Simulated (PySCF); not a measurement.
# C4H7FO3S at 2 levels of theory: results, times and hardware

C4H7FO3S (SMILES CC(C)=C(F)S(=O)(=O)O) has 16 atoms, and is taken here as neutral and with spin multiplicity 1. A TDDFT calculation at the PBE0/def2-SVPD level (255 basis functions) needed 56 s in PySCF, on 1 thread of an Arm Neoverse V2.

Neighbour distances include: S–O 1.42 to 1.62 Å, C–S 1.79 Å, C–F 1.35 Å, C–C 1.32 to 1.50 Å. TDDFT calculations with polarisability, run with PySCF 2.14.0 (with in-house routines). Settings: density fitting. Hardware for each run: 1 thread of an Arm Neoverse V2.
- BHandHLYP (cc-pVDZ, 165 functions; 6 singlets; Tamm–Dancoff): 21 s; lowest singlet excitation 7.30 eV, HOMO–LUMO gap 9.27 eV
- PBE0 (def2-SVPD, 255 functions; 6 singlets and 2 triplets): 56 s; lowest singlet excitation 6.42 eV, HOMO–LUMO gap 6.95 eV

No ratio is drawn from the two times, since the runs differ in settings.

Each time is the wall time of a single run on a host shared with other jobs, which makes it rough. The results hold for the settings shown, and need not be converged.
